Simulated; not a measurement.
# What HF and r²SCAN cost for SiPH2O

SiPH2O (SMILES O1[SiH]P1) has 5 atoms, and is taken here as neutral and with spin multiplicity 2. A run at the r²SCAN-D4/def2-SVP level (60 basis functions) needed 1.4 s, on 2 threads of an Intel Xeon at 2.7 GHz. Every run below took under ten seconds.

Neighbour distances include: Si–P 2.24 Å, P–O 1.70 Å, Si–O 1.68 Å, P–H 1.41 Å. Single points, run with an electronic-structure code. Settings: unrestricted. Hardware for each run: 2 threads of an Intel Xeon at 2.7 GHz.
- r²SCAN-D4 (def2-SVP, 60 functions; no search from other starts): 1.4 s; energy −706.86636 hartree
- HF (STO-3G, 25 functions): 0.31 s; energy −697.42671 hartree

No ratio is drawn from the two times, since the runs differ in settings.

The r²SCAN-D4/def2-SVP run was launched with `dft run input.yaml --threads 2 --pin off --max-ram 4350MiB --events-out events.jsonl --progress --plain --runs-dir runs`.

Times are wall-clock times, each measured once on a shared host, where other jobs can slow it. The program was a development build of December 2026, and later builds may differ in speed. Unless noted, its times include a search for a lower state from other starts. The results hold for the settings shown, and need not be converged.
